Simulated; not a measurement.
What PBE and CCSDT(Q) cost for TiHCl

TiHCl has 3 atoms, and is taken here with a charge of +1 and with spin multiplicity 2. A run at the CCSDT(Q)/def2-TZVPP level (120 basis functions) finished in 75 s, on one NVIDIA H100 GPU and 2 threads of an AMD EPYC 7R13 (Zen 3). Every run below took under five minutes.

Neighbour distances: Ti–Cl 2.28 Å, Ti–H 1.82 Å. Single points, run with an electronic-structure code. Settings: def2-TZVPP (120 functions); unrestricted.

Method    Energy (hartree)  Correlation energy (hartree)  Wall time  Hardware                                            Notes
PBE       −1309.54737       –                             22 s       1 × NVIDIA H100 + 2 threads, AMD EPYC 7R13 (Zen 3)
r²SCAN    −1309.89869       –                             13 s       1 × NVIDIA H100 + 2 threads, AMD EPYC 7R13 (Zen 3)  also forces
HF        −1308.26778       –                             28 s       1 thread, AMD EPYC 7R13 (Zen 3)
B3LYP     −1309.99363       –                             8.0 s      1 × NVIDIA H100 + 2 threads, AMD EPYC 7R13 (Zen 3)
PBE0      −1309.60454       –                             10 s       1 × NVIDIA H100 + 2 threads, AMD EPYC 7R13 (Zen 3)  also forces
r²SCAN0   −1309.86948       –                             6.0 s      1 × NVIDIA H100 + 2 threads, AMD EPYC 7R13 (Zen 3)
B2PLYP    −1309.58158       –                             13 s       1 × NVIDIA H100 + 2 threads, AMD EPYC 7R13 (Zen 3)  14 frozen orbitals
RPA@PBE   −1308.71290       −0.51917                      15 s       1 × NVIDIA H100 + 2 threads, AMD EPYC 7R13 (Zen 3)  14 frozen orbitals
CCSD(T)   −1308.56606       −0.29827                      44 s       1 × NVIDIA H100 + 2 threads, AMD EPYC 7R13 (Zen 3)  14 frozen orbitals; also forces
CCSDT(Q)  −1308.56945       −0.30165                      75 s       1 × NVIDIA H100 + 2 threads, AMD EPYC 7R13 (Zen 3)  14 frozen orbitals

No ratio to PBE is drawn for the higher levels, because of different settings or searches for a lower state. CCSDT(Q) lies 3.39 millihartree below CCSD(T).

Another geometry was used too. Neighbour distances: Ti–Cl 2.25 Å, Ti–H 1.81 Å. Single points, computed with an electronic-structure code. Hardware for each run: 1 thread of an Arm Neoverse V1.

Method          Basis                    Energy (hartree)  Correlation energy (hartree)  Wall time  Notes
PBE             def2-SVP (54 functions)  −1309.27264       –                             22 s       unrestricted
MP2             6-31G (44 functions)     −1308.35778       −0.22319                      7.5 s      no frozen orbitals; unrestricted; also forces
SC-NEVPT2(5,4)  def2-SVP (54 functions)  −1308.17672       –                             22 s       frozen core; restricted open-shell

No ratio to PBE/def2-SVP is drawn for MP2/6-31G or SC-NEVPT2(5,4)/def2-SVP, since the runs differ in settings.

The CCSDT(Q)/def2-TZVPP run was launched with:
    dft run in.yaml --threads 2 --pin off --events-out ev --progress --plain --max-ram 24576MiB --backend cuda --devices 0, --max-vram 18GiB

Times are wall-clock times, each measured once on a host shared with other jobs, which makes it rough. Other jobs may have used the GPU too. The times of the program are those of a development build of December 2026. Unless noted, its times include a search for a lower state from other starts. Results belong to these settings; their convergence is not shown here.
